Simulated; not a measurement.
How long does r²SCAN take for YCo?

The system is a crystal of composition YCo. A relaxation of cell and atoms at the r²SCAN level (4 atoms, 12×12×12 k mesh) took 23 min, on 1 thread of an Arm Neoverse V1.

Starting cell: 4 atoms, space group R-3m, edges of 7.384 Å, angles of 30.4°, 22.88 Å³ per atom. Relaxations of cell and atoms, computed with an electronic-structure code. Settings: a 12×12×12 k mesh.

Method  Basis        Relaxed volume (Å³/atom)  Gap (eV)  Net moment (μB)  Wall time  Hardware                   Notes
PBE     PAW, 420 eV  22.54                     none      –                3.1 min    1 thread, Arm Neoverse V2  no spin polarisation
r²SCAN  PAW, 500 eV  22.93                     none      2.40             23 min     1 thread, Arm Neoverse V1  spin-polarised; also populations

No cost ratio is given, since the runs differ in hardware and settings.

The r²SCAN run was launched with:
    dft run input.yaml --threads 1 --pin off --max-ram 3072MiB --backend cpu --events-out ev --progress --plain --runs-dir out

Each time is the wall time of a single run on a shared host, where other jobs can slow it. The program was a development build of December 2026, and later builds may differ in speed. With spin, its times can include a search for a lower state. Some runs may not have reached the lowest state. Results belong to these settings; their convergence is not shown here.
